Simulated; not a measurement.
# What PBE and CCSD(T) cost for AsP6

AsP6 has 7 atoms, and is taken here with a charge of −1 and with spin multiplicity 1. A run at the CCSD(T)/def2-SVPD level (182 basis functions) finished in 68 s, on 4 threads of an Arm Neoverse V1, building on an earlier run. Every run below took under five minutes.

Neighbour distances: As–P 2.27 Å, P–P 2.24 to 2.31 Å. Single points, computed with an electronic-structure code. Settings: no search from other starts; started from an earlier run. Each run used 4 threads of an Arm Neoverse V1.

| Method | Basis | Energy (hartree) | Correlation energy (hartree) | HOMO–LUMO gap (eV) | Wall time | Notes |
| --- | --- | --- | --- | --- | --- | --- |
| PBE-D4 | def2-TZVPD (312 functions) | −4283.03533 | – | 1.71 | 7.5 s |  |
| r²SCAN-D4 | def2-TZVPD (312 functions) | −4284.10665 | – | 1.97 | 16 s |  |
| PBE0-D4 | def2-TZVPD (312 functions) | −4283.24268 | – | 3.20 | 29 s | also forces |
| r²SCAN0-D4 | def2-TZVPD (312 functions) | −4284.05416 | – | 3.36 | 25 s |  |
| r²SCANh-D4 | def2-TZVPD (312 functions) | −4284.08479 | – | 2.52 | 24 s |  |
| B2PLYP | def2-TZVPD (312 functions) | −4283.13858 | – | – | 23 s | 39 frozen orbitals |
| MP2 | def2-TZVPD (312 functions) | −4279.97313 | −1.17388 | – | 15 s | 39 frozen orbitals |
| RPA@PBE | def2-TZVPD (312 functions) | −4280.52540 | −1.83734 | – | 17 s | 39 frozen orbitals |
| CCSD(T) | def2-SVPD (182 functions) | −4278.90132 | −1.07695 | – | 68 s | 39 frozen orbitals |

No ratio to PBE-D4/def2-TZVPD is drawn for the higher levels, because of different settings or a start from an earlier run.

The CCSD(T)/def2-SVPD run was launched with `dft run in.yaml --threads 4 --pin off --events-out ev --progress --plain --max-ram 4787MiB`.

Each time is the wall time of a single run on a host shared with other jobs, which makes it rough. The times of the program are those of a development build of December 2026. Results belong to these settings; their convergence is not shown here.
